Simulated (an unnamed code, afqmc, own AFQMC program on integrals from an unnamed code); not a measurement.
# The cost of calculations on OsO3

OsO3 has 4 atoms, and is taken here as neutral and with spin multiplicity 1.

Neighbour distances: Os–O 1.69 Å. Single points, computed with the unnamed code. Settings: core potential.

| Method | Basis | Energy (hartree) | Correlation energy (hartree) | Wall time | Hardware | Notes |
| --- | --- | --- | --- | --- | --- | --- |
| PBE | def2-TZVP (133 functions) | −316.35024 | – | 2.9 s | 1 thread, AMD EPYC 7R13 (Zen 3) | unrestricted |
| r²SCAN | def2-TZVP (133 functions) | −316.44701 | – | 7.0 s | 1 thread, AMD EPYC 7R13 (Zen 3) | unrestricted |
| HF | def2-TZVP (133 functions) | −314.46477 | – | 11 s | 1 × NVIDIA H100 + 1 thread, AMD EPYC 7R13 (Zen 3) | unrestricted |
| B3LYP | def2-TZVP (133 functions) | −316.51342 | – | 4.2 s | 1 thread, AMD EPYC 7R13 (Zen 3) | unrestricted |
| PBE0 | def2-TZVP (133 functions) | −316.22883 | – | 4.7 s | 1 thread, AMD EPYC 7R13 (Zen 3) | unrestricted |
| ωB97M-V | def2-TZVP (133 functions) | −316.31360 | – | 21 s | 1 thread, AMD EPYC 7R13 (Zen 3) | unrestricted |
| B2PLYP | def2-TZVP (133 functions) | −316.15708 | – | 19 s | 1 thread, AMD EPYC 7R13 (Zen 3) | 7 frozen orbitals; unrestricted |
| CCSD(T) | def2-TZVPP (149 functions) | −315.57985 | −1.11662 | 2.4 s | 1 × NVIDIA H100 + 1 thread, AMD EPYC 7R13 (Zen 3) | 7 frozen orbitals |
| CCSD(T) | def2-QZVPP (259 functions) | −315.65937 | −1.18304 | 4.0 s | 1 × NVIDIA H100 + 1 thread, AMD EPYC 7R13 (Zen 3) | 7 frozen orbitals |

No ratio to PBE/def2-TZVP is drawn for the higher levels, because of different hardware or settings or searches for a lower state. ⟨S²⟩ of the unrestricted determinant reaches 1.02, against 0.00 for a pure spin state.

The geometry is the same as above. Single point, run with afqmc (an in-house AFQMC program). Settings: def2-TZVP (133 functions); 26 correlated electrons; integrals made beforehand; AFQMC/CISD (phaseless, with the CISD trial state; statistical error 0.90 millihartree). Result: energy −315.53452 hartree.

Neighbour distances at the start: Os–O 1.62 Å. Geometry optimisation, run with the unnamed code. Settings: def2-SVP (74 functions); core potential. PBE0 took 4.1 s on one NVIDIA H100 GPU and 1 thread of an AMD EPYC 7R13 (Zen 3). Result: energy −315.92728 hartree.

The AFQMC/CISD/def2-TZVP run was launched with `afqmc ham --method phaseless --trial cisd --walkers 1400 --populations 20 --least-time 60 --time-step 0.005 --steps-per-block 50 --equilibration-blocks 28 --max-blocks 4000 --target-error 0.0003 --factor-cut 1e-05 --seed 7677 --release-times 0.24,0.48,0.8,1.2 --release-step 0.04 --release-every 5 --taylor-order 6`.

Each time is the wall time of a single run on a host shared with other jobs, which makes it rough. Other jobs may have used the GPU too. The unnamed code was a development build of December 2026, and later builds may differ in speed. Unless noted, its times include a search for a lower state from other starts. Results belong to these settings; their convergence is not shown here.
